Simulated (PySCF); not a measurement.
# ZrSiH3OI3 at 5 levels of theory: results, times and hardware

ZrSiH3OI3 has 9 atoms, and is taken here as neutral and with spin multiplicity 1. A run at the MP2/def2-QZVPP level (544 basis functions) needed 1.8 min in PySCF, on 2 threads of an Intel Xeon Platinum 8488C (Sapphire Rapids). Every run below took under ten minutes.

Neighbour distances include: Zr–I 2.70 Å, Zr–Si 3.54 Å, Zr–O 1.89 Å, Si–O 1.66 Å. Single points, computed with PySCF 2.14.0. Settings: density fitting; core potential. Each run used 2 threads of an Intel Xeon Platinum 8488C (Sapphire Rapids).
- PBE-D4 (def2-TZVPP, 321 functions): 89 s; energy −1306.83015 hartree, HOMO–LUMO gap 3.44 eV, dipole 1.88 D
- SVWN5 (def2-TZVPP, 321 functions): 79 s; energy −1304.04834 hartree, HOMO–LUMO gap 3.40 eV, dipole 1.96 D
- ωB97M-V (def2-TZVPP, 321 functions): 5.1 min; energy −1306.89202 hartree, HOMO–LUMO gap 9.02 eV, dipole 2.02 D
- B2PLYP (def2-TZVPP, 321 functions; 18 frozen orbitals): 80 s; energy −1306.33086 hartree
- MP2 (def2-TZVPP, 321 functions; 18 frozen orbitals): 31 s; energy −1304.65620 hartree, correlation energy −2.20229 hartree
- MP2 (def2-QZVPP, 544 functions; 18 frozen orbitals): 1.8 min; energy −1305.26600 hartree, correlation energy −2.79122 hartree

At the same numerical settings on the same kind of machine, ωB97M-V/def2-TZVPP took about 3.5 times as long as PBE-D4/def2-TZVPP, B2PLYP/def2-TZVPP about as long and MP2/def2-TZVPP about 0.35 times. A ratio under one can come from fewer iterations or a quieter host. No ratio to PBE-D4/def2-TZVPP is drawn for MP2/def2-QZVPP, since the runs differ in settings.

The MP2/def2-QZVPP run was launched with `python input.py`.

Times are wall-clock times, each measured once on a host shared with other jobs, which makes it rough. Results belong to these settings; their convergence is not shown here.
